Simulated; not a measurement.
# What HF and r²SCAN cost for SnSi2H5Cl

SnSi2H5Cl (SMILES [SiH3][SiH]=[SnH][Cl]) has 9 atoms, and is taken here as neutral and with spin multiplicity 1. A run at the r²SCAN-D4/def2-SVP level (105 basis functions) took 1.2 s, on 2 threads of an Intel Xeon 6975P-C (Granite Rapids). Every run below took under ten seconds.

Neighbour distances include: Sn–Cl 2.47 Å, Sn–Si 2.84 Å, Si–Si 2.34 Å, Sn–H 2.08 Å. Single points, run with an electronic-structure code. Each run used 2 threads of an Intel Xeon 6975P-C (Granite Rapids).
- r²SCAN-D4 (def2-SVP, 105 functions; no search from other starts; core potential): 1.2 s; energy −1256.09327 hartree, HOMO–LUMO gap 0.85 eV
- HF (STO-3G, 59 functions): 0.52 s; energy −6991.87959 hartree

No ratio is drawn from the two times, since the runs differ in settings.

The r²SCAN-D4/def2-SVP run was launched with `dft run input.yaml --threads 2 --pin off --max-ram 4350MiB --events-out events.jsonl --progress --plain --runs-dir runs`.

Each time is the wall time of a single run on a shared host, where other jobs can slow it. The program was a development build of December 2026, and later builds may differ in speed. Unless noted, its times include a search for a lower state from other starts. The results hold for the settings shown, and need not be converged.
